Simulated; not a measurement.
# Timings for GeSiNH2F: HF and r²SCAN

GeSiNH2F has 6 atoms, and is taken here as neutral and with spin multiplicity 1. A run at the r²SCAN-D4/def2-SVP level (88 basis functions) took 1.1 s, on 2 threads of an Arm Neoverse V2. Every run below took under ten seconds.

Neighbour distances: Ge–N 1.65 Å, Si–F 1.65 Å, Si–N 1.70 Å. No bond of normal length joins GeSiNF, H and H, which come within 0.80 Å. Single points, run with an electronic-structure code. Each one ran with 2 threads of an Arm Neoverse V2.

| Method | Basis | Energy (hartree) | Wall time | Notes |
| --- | --- | --- | --- | --- |
| r²SCAN-D4 | def2-SVP (88 functions) | −2521.71856 | 1.1 s | no search from other starts |
| HF | STO-3G (39 functions) | −2490.23693 | 0.16 s |  |

No cost ratio is given, since the runs differ in settings.

The r²SCAN-D4/def2-SVP run was launched with `dft run input.yaml --threads 2 --pin off --max-ram 4350MiB --events-out events.jsonl --progress --plain --runs-dir runs`.

Each time is the wall time of a single run on a shared host, where other jobs can slow it. The times of the program are those of a development build of December 2026. Unless noted, its times include a search for a lower state from other starts. The results hold for the settings shown, and need not be converged.
